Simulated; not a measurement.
# Timings for Ge12Si18: PBEsol and HSE06

The system is an interface cell of composition Ge12Si18. A run at the HSE06 level (30 atoms, 4×4×1 k mesh) finished in 42 s, on one NVIDIA H100 GPU and 5 threads of an AMD EPYC 7R13 (Zen 3).

Cell: 30 atoms, edges of 3.842, 3.842 and 48.151 Å, angles of 90°, 90° and 120°. Single point with forces, populations and analysis of states, computed with an electronic-structure code. Settings: plane waves to 420 eV with PAW; a 4×4×1 k mesh; no spin polarisation. HSE06 took 42 s on one NVIDIA H100 GPU and 5 threads of an AMD EPYC 7R13 (Zen 3). Result: gap 0.41 eV, largest force 0.100 eV/Å.

Another structure of this composition, at the start: 30 atoms, edges of 3.842, 3.842 and 48.521 Å, angles of 90°, 90° and 120°. Relaxation of the atoms and part of the cell, computed with an electronic-structure code. Further output: populations. Settings: plane waves to 420 eV with PAW; a 6×6×1 k mesh; no spin polarisation. PBEsol took 18 s on one NVIDIA H100 GPU and 5 threads of an AMD EPYC 7R13 (Zen 3). Result: gap 0.02 eV.

The HSE06 run was launched with `dft run in.yaml --threads 5 --pin off --max-ram 61750MiB --runs-dir r --events-out ev --progress --plain --backend cuda --devices 0, --max-vram 37GiB`.

Each time is the wall time of a single run on a shared host, where other jobs can slow it. Other jobs may have used the GPU too. The times of the program are those of a development build of December 2026. Gaps lie between the cell's highest filled and lowest empty level on the k mesh. The results hold for the settings shown, and need not be converged.
